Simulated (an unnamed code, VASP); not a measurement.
# How long does r²SCAN take for Hg2TeO4?

The system is a crystal of composition Hg2TeO4. A relaxation of cell and atoms at the r²SCAN+rVV10 level (7 atoms, 8×8×8 k mesh) took 1.8 min in the unnamed code, on 4 threads of an Arm Neoverse N1.

Starting cell: 7 atoms, space group I4/mmm, edges of 6.120 Å, angles of 136.7°, 136.7° and 62.9°, 15.21 Å³ per atom. Relaxation of cell and atoms, computed with the unnamed code. Settings: plane waves to 500 eV with PAW; an 8×8×8 k mesh; no spin polarisation. r²SCAN+rVV10 took 1.8 min on 4 threads of an Arm Neoverse N1. Result: relaxed volume 15.20 Å³/atom, no gap.

The cell is the same as at the start above. Single point with forces, stress and fields on a grid, computed with VASP 6.6.1. Settings: plane waves to 600 eV with PAW (Hg, O, Te); a 6×6×6 k mesh; no spin polarisation; PBEsol. Result: no gap, pressure 0.5 GPa, largest force 0.075 eV/Å.

The r²SCAN+rVV10 run was launched with `dft run input.yaml --threads 4 --pin off --max-ram 4608MiB --backend cpu --events-out ev --progress --plain --runs-dir out`.

Times are wall-clock times, each measured once on a shared host, where other jobs can slow it. The times of the unnamed code are those of a development build of December 2026. Results belong to these settings; their convergence is not shown here.
